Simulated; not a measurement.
# The cost of calculations on B19N17

The system is a supercell of composition B19N17. A run at the HSE06 level (36 atoms, 1×1×1 shifted k mesh) took 5.5 s, on 8 threads of an AMD EPYC 9R45 (Zen 5), building on an earlier run.

Cell: 36 atoms, edges of 7.465, 7.465 and 6.495 Å, angles of 90°, 90° and 120°, 8.71 Å³ per atom. Single points with forces, run with an electronic-structure code. Settings: a 1×1×1 shifted k mesh; no spin polarisation. Each run used 8 threads of an AMD EPYC 9R45 (Zen 5).

| Method | Basis | Gap (eV) | Largest force (eV/Å) | Wall time | Notes |
| --- | --- | --- | --- | --- | --- |
| PBE | PAW (an earlier set), 550 eV | 2.49 | 0.024 | 1.2 s |  |
| r²SCAN | PAW (an earlier set), 500 eV | 2.86 | 0.228 | 1.6 s |  |
| HSE06 | PAW (an earlier set), 420 eV | 3.76 | 0.283 | 5.5 s | started from an earlier run; also populations and analysis of states |

No ratio to PBE is drawn for r²SCAN or HSE06, since the runs differ in settings.

The HSE06 run was launched with `dft run input.yaml --threads 8 --pin off --max-ram 18841MiB --backend cpu --events-out ev --progress --plain --runs-dir out`.

Each time is the wall time of a single run on a shared host, where other jobs can slow it. The times of the program are those of a development build of December 2026. Gaps lie between the cell's highest filled and lowest empty level on the k mesh. The 1×1×1 mesh is coarse, and a denser one would cost more. The results hold for the settings shown, and need not be converged.
